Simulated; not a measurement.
# C5H7F2: results and run times by method

C5H7F2 (SMILES C=C[C+](C)C(F)F) has 14 atoms, and is taken here with a charge of +1 and with spin multiplicity 1. A run at the CCSD(T)/def2-SVP level (133 basis functions) took 22 s, on 4 threads of an Arm Neoverse V1. Every run below took under a minute.

Neighbour distances: C–F 1.33 to 1.34 Å, C–C 1.37 to 1.52 Å, C–H 1.09 to 1.11 Å. Single points, computed with an electronic-structure code. Hardware for each run: 4 threads of an Arm Neoverse V1.
- MP2 (def2-TZVPP, 315 functions; 7 frozen orbitals): 7.5 s; energy −393.41996 hartree, correlation energy −1.27712 hartree
- CCSD(T) (def2-SVP, 133 functions; 7 frozen orbitals): 22 s; energy −392.77873 hartree, correlation energy −1.10037 hartree

No ratio is drawn from the two times, since the runs differ in settings.

Another geometry was used too. Neighbour distances: C–F 1.34 Å, C–C 1.36 to 1.51 Å, C–H 1.08 to 1.11 Å. Single point, run with an electronic-structure code. Settings: def2-SVP (133 functions); no search from other starts. r²SCAN-D4 took 1.6 s on 4 threads of an Arm Neoverse V1. Result: energy −393.58738 hartree.

The CCSD(T)/def2-SVP run was launched with `dft run input.yaml --threads 4 --pin off --max-ram 7830MiB --events-out events.jsonl --progress --plain --runs-dir runs`.

Times are wall-clock times, each measured once on a shared host, where other jobs can slow it. The program was a development build of December 2026, and later builds may differ in speed. Unless noted, its times include a search for a lower state from other starts. The results hold for the settings shown, and need not be converged.
